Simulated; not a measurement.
# C2H9BN2 at 8 levels of theory: results, times and hardware

C2H9BN2 (SMILES BN(C)CN) has 14 atoms, and is taken here as neutral and with spin multiplicity 1. A run at the CCSD(T)/def2-TZVPP level (281 basis functions) needed 77 s, on 4 threads of an AMD EPYC 9R45 (Zen 5).

Neighbour distances include: C–N 1.42 to 1.47 Å, B–N 1.38 Å, N–H 1.01 Å, C–H 1.09 to 1.10 Å. Single points, computed with an electronic-structure code. Each run used 4 threads of an AMD EPYC 9R45 (Zen 5).

| Method | Basis | Energy (hartree) | Correlation energy (hartree) | HOMO–LUMO gap (eV) | Dipole (D) | Wall time | Notes |
| --- | --- | --- | --- | --- | --- | --- | --- |
| PBE-D4 | def2-TZVPP (281 functions) | −215.79796 | – | 5.13 | 1.28 | 1.2 s | also forces |
| r²SCAN-D4 | def2-TZVPP (281 functions) | −215.95224 | – | 5.79 | 1.21 | 1.8 s | also forces |
| B3LYP-D4 | def2-TZVPP (281 functions) | −216.11294 | – | 7.02 | 1.18 | 1.9 s | also forces |
| PBE0-D4 | def2-TZVPP (281 functions) | −215.82636 | – | 7.52 | – | 1.2 s |  |
| ωB97X-V | def2-TZVPP (281 functions) | −216.02116 | – | 11.98 | – | 3.0 s |  |
| B2PLYP | def2-TZVPP (281 functions) | −215.89090 | – | – | – | 2.4 s | 5 frozen orbitals |
| MP2 | def2-QZVPP (555 functions) | −215.61029 | −0.94272 | – | – | 11 s | 5 frozen orbitals |
| CCSD(T) | def2-TZVPP (281 functions) | −215.62521 | −0.96814 | – | – | 77 s | 5 frozen orbitals |

At the same numerical settings on the same kind of machine, r²SCAN-D4/def2-TZVPP took about 1.5 times as long as PBE-D4/def2-TZVPP, and B3LYP-D4/def2-TZVPP about 1.6 times. No ratio to PBE-D4/def2-TZVPP is drawn for the other higher levels, since the runs differ in settings.

The CCSD(T)/def2-TZVPP run was launched with `dft run in.yaml --threads 4 --pin off --events-out ev --progress --plain --max-ram 10444MiB`.

Times are wall-clock times, each measured once on a host shared with other jobs, which makes it rough. The times of the program are those of a development build of December 2026. Unless noted, its times include a search for a lower state from other starts. The results hold for the settings shown, and need not be converged.
